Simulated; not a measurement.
# C5H8NS at 3 levels of theory: results, times and hardware

C5H8NS (SMILES CC[n+]1ccsc1) has 15 atoms, and is taken here with a charge of +1 and with spin multiplicity 1. A run at the CCSD(T)/def2-SVP level (142 basis functions) took 27 s, on 4 threads of an Arm Neoverse V1. Every run below took under a minute.

Neighbour distances: C–S 1.69 to 1.72 Å, C–N 1.33 to 1.49 Å, C–C 1.36 to 1.52 Å, C–H 1.09 to 1.10 Å. Single points, run with an electronic-structure code. Each one ran with 4 threads of an Arm Neoverse V1.
- MP2 (def2-TZVPP, 340 functions; 11 frozen orbitals): 10 s; energy −647.03954 hartree, correlation energy −1.18874 hartree
- CCSD(T) (def2-SVP, 142 functions; 11 frozen orbitals): 27 s; energy −646.50155 hartree, correlation energy −1.06789 hartree

No ratio is drawn from the two times, since the runs differ in settings.

Another geometry was used too. Neighbour distances: C–S 1.69 to 1.72 Å, C–N 1.32 to 1.45 Å, C–C 1.35 to 1.53 Å, C–H 1.07 to 1.09 Å. Single point, run with an electronic-structure code. Settings: def2-SVP (142 functions); no search from other starts. r²SCAN-D4 took 2.1 s on 4 threads of an Arm Neoverse V1. Result: energy −647.56244 hartree.

The CCSD(T)/def2-SVP run was launched with `dft run input.yaml --threads 4 --pin off --max-ram 7830MiB --events-out events.jsonl --progress --plain --runs-dir runs`.

Each time is the wall time of a single run on a host shared with other jobs, which makes it rough. The times of the program are those of a development build of December 2026. Unless noted, its times include a search for a lower state from other starts. The results hold for the settings shown, and need not be converged.
